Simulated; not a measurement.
# Timings for CHBrSe: LDA, CCSD(T) and more

CHBrSe (SMILES [Se]=CBr) has 4 atoms, and is taken here as neutral and with spin multiplicity 1. A run at the CCSD(T)/def2-TZVPP level (141 basis functions) needed 34 s, on 2 threads of an Arm Neoverse V1.

Neighbour distances: C–Br 1.88 Å, C–Se 1.74 Å, C–H 1.09 Å. Single points, run with an electronic-structure code. Hardware for each run: 2 threads of an Arm Neoverse V1.

| Method | Basis | Energy (hartree) | Correlation energy (hartree) | HOMO–LUMO gap (eV) | Dipole (D) | Wall time | Notes |
| --- | --- | --- | --- | --- | --- | --- | --- |
| LDA | def2-TZVPP (141 functions) | −5007.06533 | – | 1.88 | – | 0.95 s |  |
| BLYP-D4 | def2-TZVPP (141 functions) | −5014.46004 | – | 1.90 | – | 1.6 s |  |
| B97M-V | def2-TZVPP (141 functions) | −5013.49498 | – | 2.38 | – | 8.0 s |  |
| r²SCAN-D4 | def2-TZVPP (141 functions) | −5014.34873 | – | 2.20 | 1.05 | 4.5 s | also forces |
| HSE06-D4 | def2-TZVPP (141 functions) | −5013.77513 | – | 3.08 | – | 2.7 s |  |
| PBE0-D4 | def2-TZVPP (141 functions) | −5013.76949 | – | 3.85 | – | 2.4 s |  |
| r²SCANh-D4 | def2-TZVPP (141 functions) | −5014.34065 | – | 2.93 | – | 4.2 s |  |
| PBE-QIDH | def2-TZVPP (141 functions) | −5013.13116 | – | – | – | 4.5 s | 19 frozen orbitals |
| MP2 | def2-QZVPP (265 functions) | −5012.11708 | −1.33928 | – | – | 14 s | 19 frozen orbitals |
| RPA@PBE | def2-TZVPP (141 functions) | −5011.69676 | −1.06455 | – | – | 3.3 s | 19 frozen orbitals |
| CCSD(T) | def2-TZVPP (141 functions) | −5011.42778 | −0.74843 | – | – | 34 s | 19 frozen orbitals |

With matching settings and hardware, PBE-QIDH/def2-TZVPP took about 2.7 times as long as BLYP-D4/def2-TZVPP, RPA@PBE/def2-TZVPP about 2.0 times and CCSD(T)/def2-TZVPP about 20 times. No ratio to BLYP-D4/def2-TZVPP is drawn for r²SCAN-D4/def2-TZVPP or MP2/def2-QZVPP, since the runs differ in settings.

The CCSD(T)/def2-TZVPP run was launched with `dft run in.yaml --threads 2 --pin off --events-out ev --progress --plain --max-ram 4352MiB`.

Each time is the wall time of a single run on a host shared with other jobs, which makes it rough. The program was a development build of December 2026, and later builds may differ in speed. Unless noted, its times include a search for a lower state from other starts. Results belong to these settings; their convergence is not shown here.
